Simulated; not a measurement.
# How long does CCSD(T) take for C3H5BrO?

C3H5BrO (SMILES CC1OC1Br) has 10 atoms, and is taken here as neutral and with spin multiplicity 1. A run at the CCSD(T)/def2-TZVPP level (242 basis functions) took 63 s, on 4 threads of an AMD EPYC 9R45 (Zen 5).

Neighbour distances: C–Br 1.92 Å, C–O 1.38 to 1.44 Å, C–C 1.45 to 1.49 Å, C–H 1.09 Å. Single points, computed with an electronic-structure code. Each run used 4 threads of an AMD EPYC 9R45 (Zen 5).

| Method | Basis | Energy (hartree) | Correlation energy (hartree) | HOMO–LUMO gap (eV) | Dipole (D) | Wall time | Notes |
| --- | --- | --- | --- | --- | --- | --- | --- |
| BLYP-D4 | def2-TZVPP (242 functions) | −2766.71534 | – | 5.57 | – | 0.90 s |  |
| revPBE-D4 | def2-TZVPP (242 functions) | −2766.49399 | – | 5.67 | – | 0.90 s |  |
| B97M-V | def2-TZVPP (242 functions) | −2766.26478 | – | 6.33 | – | 3.3 s |  |
| r²SCAN-D4 | def2-TZVPP (242 functions) | −2766.62519 | – | 6.19 | 2.66 | 1.9 s | also forces |
| HSE06-D4 | def2-TZVPP (242 functions) | −2766.22701 | – | 7.19 | – | 1.4 s |  |
| PBE0-D4 | def2-TZVPP (242 functions) | −2766.23323 | – | 7.97 | – | 1.2 s |  |
| ωB97X-V | def2-TZVPP (242 functions) | −2766.45297 | – | 12.56 | – | 2.8 s |  |
| PBE-QIDH | def2-TZVPP (242 functions) | −2765.88810 | – | – | – | 2.2 s | 13 frozen orbitals |
| MP2 | def2-QZVPP (467 functions) | −2765.26462 | −1.38367 | – | – | 9.5 s | 13 frozen orbitals |
| RPA@PBE | def2-TZVPP (242 functions) | −2765.35080 | −1.58654 | – | – | 1.9 s | 13 frozen orbitals |
| CCSD(T) | def2-TZVPP (242 functions) | −2764.90722 | −1.08442 | – | – | 63 s | 13 frozen orbitals |

At the same numerical settings on the same kind of machine, PBE-QIDH/def2-TZVPP took about 0.69 times as long as B97M-V/def2-TZVPP, RPA@PBE/def2-TZVPP about 0.57 times and CCSD(T)/def2-TZVPP about 19 times. A ratio under one can come from fewer iterations or a quieter host. No ratio to B97M-V/def2-TZVPP is drawn for MP2/def2-QZVPP, since the runs differ in settings.

The CCSD(T)/def2-TZVPP run was launched with `dft run in.yaml --threads 4 --pin off --events-out ev --progress --plain --max-ram 10444MiB`.

Times are wall-clock times, each measured once on a shared host, where other jobs can slow it. The program was a development build of December 2026, and later builds may differ in speed. Unless noted, its times include a search for a lower state from other starts. The results hold for the settings shown, and need not be converged.
